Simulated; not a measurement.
# The cost of calculations on CH3IMg

CH3IMg has 6 atoms, and is taken here with a charge of −1 and with spin multiplicity 2. A run at the PBE0-D4/def2-TZVPD level (158 basis functions) needed 3.1 s, on 4 threads of an AMD EPYC 7B13 (Zen 3), building on an earlier run.

Neighbour distances: Mg–I 2.57 Å, Mg–C 2.08 Å, C–H 1.10 Å. Single points, computed with an electronic-structure code. Settings: def2-TZVPD (158 functions); unrestricted; no search from other starts; core potential; started from an earlier run. Hardware for each run: 4 threads of an AMD EPYC 7B13 (Zen 3).
- PBE-D4: 1.9 s; energy −537.58731 hartree
- r²SCAN-D4: 3.6 s; energy −537.84329 hartree
- PBE0-D4: 3.1 s; energy −537.63844 hartree

No ratio to PBE-D4 is drawn for r²SCAN-D4 or PBE0-D4, because of a start from an earlier run. The highest filled level lies above zero in at least one run, where the extra charge is then held only by the finite basis.

The PBE0-D4 run was launched with `dft run in.yaml --threads 4 --pin off --events-out ev --progress --plain --max-ram 3916MiB`.

Each time is the wall time of a single run on a shared host, where other jobs can slow it. The times of the program are those of a development build of December 2026. The results hold for the settings shown, and need not be converged.
